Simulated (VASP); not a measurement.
# The cost of calculations on TmZr2

The system is a crystal of composition TmZr2. A run at the r²SCAN level (3 atoms, 6×6×3 k mesh) needed 12 min in VASP, with 1 MPI rank on an Intel Xeon.

Cell: 3 atoms, space group P-3m1, edges of 3.889, 3.889 and 6.350 Å, angles of 90°, 90° and 120°, 27.72 Å³ per atom. Single points with forces and stress, run with VASP 6.6.1. Settings: a 6×6×3 k mesh; no spin polarisation.

| Method | Basis | Gap (eV) | Pressure (GPa) | Largest force (eV/Å) | Wall time | Hardware | Notes |
| --- | --- | --- | --- | --- | --- | --- | --- |
| PBE | PAW (Tm, Zr_sv), 600 eV | none | −1.1 | 2.160 | 8.4 min | 1 MPI rank, Intel Xeon Platinum 8481C (Sapphire Rapids) |  |
| r²SCAN | PAW (Tm, Zr_sv), 800 eV | none | 0.1 | 2.057 | 12 min | 1 MPI rank, Intel Xeon | also fields on a grid |

No ratio is drawn from the two times, since the runs differ in hardware and settings. The forces show that the atoms are well away from equilibrium. The time of r²SCAN includes a first step with PBE, which took 5.8 min.

Each step of the r²SCAN run was launched with `mpirun -np 1 vasp_std > vasp.out`.

Each time is the wall time of a single run on a host shared with other jobs, which makes it rough. Results belong to these settings; their convergence is not shown here.
